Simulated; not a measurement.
# How long does CCSD(T) take for ZnSiH3?

ZnSiH3 has 5 atoms, and is taken here as neutral and with spin multiplicity 2. A run at the CCSD(T)/def2-TZVPP level (148 basis functions) took 16 s, on 2 threads of an AMD EPYC 9R45 (Zen 5). Every run below took under a minute.

Neighbour distances: Si–H 1.49 Å. No bond of normal length joins SiH3 and Zn, which come within 2.85 Å. Single points, computed with an electronic-structure code. Settings: def2-TZVPP (148 functions); unrestricted. Each one ran with 2 threads of an AMD EPYC 9R45 (Zen 5).
- PBE-D4: 0.80 s; energy −2070.21749 hartree
- r²SCAN-D4: 1.6 s; energy −2070.58748 hartree
- B3LYP-D4: 1.2 s; energy −2070.72235 hartree
- PBE0-D4: 1.1 s; energy −2070.26119 hartree
- ωB97M-V: 3.4 s; energy −2070.49700 hartree
- CCSD(T) (14 frozen orbitals): 16 s; energy −2069.05270 hartree, correlation energy −0.62140 hartree

No ratio to PBE-D4 is drawn for the higher levels, because of different settings or searches for a lower state.

The CCSD(T) run was launched with `dft run in.yaml --threads 2 --pin off --events-out ev --progress --plain --max-ram 4352MiB`.

Each time is the wall time of a single run on a host shared with other jobs, which makes it rough. The times of the program are those of a development build of December 2026. Unless noted, its times include a search for a lower state from other starts. The results hold for the settings shown, and need not be converged.
